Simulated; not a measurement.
Timings for C2H7InO3: r²SCAN and PBE0

C2H7InO3 has 13 atoms, and is taken here as neutral and with spin multiplicity 3, which need not be its ground state. A run at the PBE0/def2-SVPD level (197 basis functions) needed 89 s, on 2 threads of an Intel Xeon at 2.5 GHz (Skylake/Cascade Lake). Every run below took under five minutes.

Neighbour distances include: In–O 2.00 to 2.37 Å, In–C 2.14 Å, C–O 1.34 to 1.49 Å, O–H 0.97 Å. Single point, run with an electronic-structure code. Settings: def2-SVPD (197 functions); unrestricted; core potential. PBE0 took 89 s on 2 threads of an Intel Xeon at 2.5 GHz (Skylake/Cascade Lake). Result: energy −495.52439 hartree.

Another geometry was used too. Neighbour distances include: In–O 1.95 to 2.57 Å, In–C 2.21 Å, C–O 1.35 to 1.43 Å, O–H 0.96 Å. Single point, run with an electronic-structure code. Settings: def2-SVP (131 functions); unrestricted; no search from other starts; core potential. r²SCAN-D4 took 11 s on 2 threads of an Intel Xeon at 2.5 GHz (Skylake/Cascade Lake). Result: energy −495.75076 hartree.

The PBE0/def2-SVPD run was launched with:
    dft run input.yaml --threads 2 --pin off --max-ram 4350MiB --events-out events.jsonl --progress --plain --runs-dir runs

Each time is the wall time of a single run on a host shared with other jobs, which makes it rough. The program was a development build of December 2026, and later builds may differ in speed. Unless noted, its times include a search for a lower state from other starts. The results hold for the settings shown, and need not be converged.
